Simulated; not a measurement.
# How long does r²SCAN take for SnSiN2H7?

SnSiN2H7 (SMILES N.[NH2+]=[Sn]=[SiH2]) has 11 atoms, and is taken here with a charge of +1 and with spin multiplicity 1. A run at the r²SCAN-D4/def2-SVP level (107 basis functions) took 1.2 s, on 2 threads of an Intel Xeon 6975P-C (Granite Rapids).

Neighbour distances: Sn–Si 2.90 Å, Sn–N 2.03 Å, Si–H 1.49 Å, N–H 1.01 to 1.02 Å. No bond of normal length joins SnSiNH4 and NH3, which come within 2.68 Å. Single points, computed with an electronic-structure code. Each run used 2 threads of an Intel Xeon 6975P-C (Granite Rapids).

| Method | Basis | Energy (hartree) | HOMO–LUMO gap (eV) | Wall time | Notes |
| --- | --- | --- | --- | --- | --- |
| r²SCAN-D4 | def2-SVP (107 functions) | −617.03614 | 1.60 | 1.2 s | no search from other starts; core potential |
| HF | STO-3G (53 functions) | −6360.24809 | – | 0.40 s |  |

No cost ratio is given, since the runs differ in settings.

The r²SCAN-D4/def2-SVP run was launched with `dft run input.yaml --threads 2 --pin off --max-ram 4350MiB --events-out events.jsonl --progress --plain --runs-dir runs`.

Times are wall-clock times, each measured once on a shared host, where other jobs can slow it. The program was a development build of December 2026, and later builds may differ in speed. Unless noted, its times include a search for a lower state from other starts. Results belong to these settings; their convergence is not shown here.
